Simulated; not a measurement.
# CH4Si2: results and run times by method

CH4Si2 has 7 atoms, and is taken here with a charge of +1 and with spin multiplicity 2. A run at the CCSD(T)/def2-SVP level (70 basis functions) took 1.8 s, on 2 threads of an Intel Xeon 6975P-C (Granite Rapids). Every run below took under ten seconds.

Neighbour distances: Si–Si 2.22 Å, Si–C 1.85 Å, Si–H 1.69 to 1.74 Å, C–H 1.09 Å. Single points, run with an electronic-structure code. Settings: unrestricted. Each run used 2 threads of an Intel Xeon 6975P-C (Granite Rapids).

| Method | Basis | Energy (hartree) | Correlation energy (hartree) | Wall time | Notes |
| --- | --- | --- | --- | --- | --- |
| PBE0 | def2-TZVPD (159 functions) | −618.87064 | – | 2.8 s | also forces |
| MP2 | def2-TZVPP (171 functions) | −618.11286 | −0.36304 | 3.3 s | 11 frozen orbitals |
| CCSD(T) | def2-SVP (70 functions) | −617.85715 | −0.35731 | 1.8 s | 11 frozen orbitals |

No ratio to PBE0/def2-TZVPD is drawn for MP2/def2-TZVPP or CCSD(T)/def2-SVP, since the runs differ in settings.

The CCSD(T)/def2-SVP run was launched with `dft run input.yaml --threads 2 --pin off --max-ram 4350MiB --events-out events.jsonl --progress --plain --runs-dir runs`.

Each time is the wall time of a single run on a host shared with other jobs, which makes it rough. The program was a development build of December 2026, and later builds may differ in speed. Unless noted, its times include a search for a lower state from other starts. Results belong to these settings; their convergence is not shown here.
